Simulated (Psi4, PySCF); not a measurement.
# The cost of calculations on CBrCl

CBrCl has 3 atoms, and is taken here with a charge of +1 and with spin multiplicity 2.

Neighbour distances: C–Br 1.82 Å, C–Cl 1.65 Å. Single points, run with PySCF 2.14.0. Settings: STO-6G (32 functions); unrestricted. Hardware for each run: 1 thread of an Arm Neoverse V2.

| Method | Energy (hartree) | Correlation energy (hartree) | Wall time | Notes |
| --- | --- | --- | --- | --- |
| PBE | −3056.60239 | – | 7.5 s |  |
| SVWN5 | −3051.54684 | – | 4.5 s |  |
| r²SCAN | −3057.35268 | – | 12 s |  |
| B3LYP | −3057.24342 | – | 7.8 s |  |
| M06-2X | −3057.19474 | – | 13 s |  |
| PBE0 | −3056.85420 | – | 7.8 s |  |
| B2PLYP | −3056.70063 | – | 8.7 s | 15 frozen orbitals |
| MP2 | −3055.10130 | −0.08952 | 1.5 s | 15 frozen orbitals |
| CISD | −3055.11394 | −0.10217 | 1.7 s | 15 frozen orbitals |
| CCSD(T) | −3055.12468 | −0.11291 | 1.9 s | 15 frozen orbitals |
| CCSDT | −3055.12648 | −0.11470 | 5.7 s | 15 frozen orbitals |

At the same numerical settings on the same kind of machine, PBE0 took about as long as PBE, B2PLYP about 1.2 times as long and CCSDT about 0.76 times as long. A ratio under one can come from fewer iterations or a quieter host. No ratio to PBE is drawn for MP2, CISD or CCSD(T), because of a very short run. CCSDT lies 1.80 millihartree below CCSD(T).

The geometry is the same as above. Single points, run with Psi4 1.11. Settings: cc-pVTZ (107 functions); unrestricted.

| Method | Energy (hartree) | Correlation energy (hartree) | Notes |
| --- | --- | --- | --- |
| PBE0 | −3071.60317 | – |  |
| DSD-PBEP86 | −3070.84144 | – | 15 frozen orbitals; density fitting for correlation |
| MP3 | −3069.99087 | −0.54733 | 15 frozen orbitals |

No ratio to PBE0 is drawn for DSD-PBEP86 or MP3, since the runs differ in hardware and settings.

The MP3/cc-pVTZ run was launched with `python cbrcl_ase.py`.

Each time is the wall time of a single run on a shared host, where other jobs can slow it. The results hold for the settings shown, and need not be converged.
